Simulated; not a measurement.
Timings for CH5NOSeSi: PBE, CCSD(T) and more

CH5NOSeSi (SMILES N[SiH]1OC[Se]1) has 10 atoms, and is taken here as neutral and with spin multiplicity 1. A run at the CCSD(T)/def2-TZVPP level (253 basis functions) took 4.6 min, on 4 threads of an Arm Neoverse V1. Every run below took under five minutes.

Neighbour distances include: Si–Se 2.27 Å, C–Se 2.00 Å, Si–O 1.67 Å, Si–N 1.69 Å. Single points, run with an electronic-structure code. Each run used 4 threads of an Arm Neoverse V1.

Method     Basis                       Energy (hartree)  Correlation energy (hartree)  HOMO–LUMO gap (eV)  Dipole (D)  Wall time  Notes
PBE-D4     def2-TZVPP (253 functions)  −2861.60576       –                             4.27                1.63        3.0 s      also forces
r²SCAN-D4  def2-TZVPP (253 functions)  −2862.18113       –                             4.76                1.67        6.5 s      also forces
B3LYP-D4   def2-TZVPP (253 functions)  −2862.37575       –                             5.84                1.58        6.5 s      also forces
PBE0-D4    def2-TZVPP (253 functions)  −2861.71753       –                             6.33                –           4.0 s
ωB97X-V    def2-TZVPP (253 functions)  −2861.98483       –                             10.73               –           11 s
B2PLYP     def2-TZVPP (253 functions)  −2861.68021       –                             –                   –           7.5 s      17 frozen orbitals
MP2        def2-QZVPP (480 functions)  −2860.46209       −1.35995                      –                   –           37 s       17 frozen orbitals
CCSD(T)    def2-TZVPP (253 functions)  −2860.10697       −1.06954                      –                   –           4.6 min    17 frozen orbitals

With matching settings and hardware, r²SCAN-D4/def2-TZVPP took about 2.2 times as long as PBE-D4/def2-TZVPP, and B3LYP-D4/def2-TZVPP about 2.2 times. No ratio to PBE-D4/def2-TZVPP is drawn for the other higher levels, since the runs differ in settings.

The CCSD(T)/def2-TZVPP run was launched with:
    dft run in.yaml --threads 4 --pin off --events-out ev --progress --plain --max-ram 10444MiB

Each time is the wall time of a single run on a shared host, where other jobs can slow it. The times of the program are those of a development build of December 2026. Unless noted, its times include a search for a lower state from other starts. Results belong to these settings; their convergence is not shown here.
